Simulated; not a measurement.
# Timings for C5H8OSi: HF and r²SCAN

C5H8OSi (SMILES C#CC=CCO[SiH3]) has 15 atoms, and is taken here as neutral and with spin multiplicity 1. A run at the r²SCAN-D4/def2-SVP level (142 basis functions) needed 0.58 s, on 4 threads of an AMD EPYC 9R45 (Zen 5). Every run below took under ten seconds.

Neighbour distances include: Si–O 1.62 Å, C–O 1.40 Å, C–C 1.20 to 1.50 Å, Si–H 1.45 to 1.47 Å. Single points, run with an electronic-structure code. Each one ran with 4 threads of an AMD EPYC 9R45 (Zen 5).
- r²SCAN-D4 (def2-SVP, 142 functions; no search from other starts): 0.58 s; energy −559.49983 hartree
- HF (STO-3G, 47 functions): 0.10 s; energy −551.00471 hartree

No cost ratio is given, since the runs differ in settings.

The r²SCAN-D4/def2-SVP run was launched with `dft run input.yaml --threads 4 --pin off --max-ram 7830MiB --events-out events.jsonl --progress --plain --runs-dir runs`.

Times are wall-clock times, each measured once on a shared host, where other jobs can slow it. The times of the program are those of a development build of December 2026. Unless noted, its times include a search for a lower state from other starts. Results belong to these settings; their convergence is not shown here.
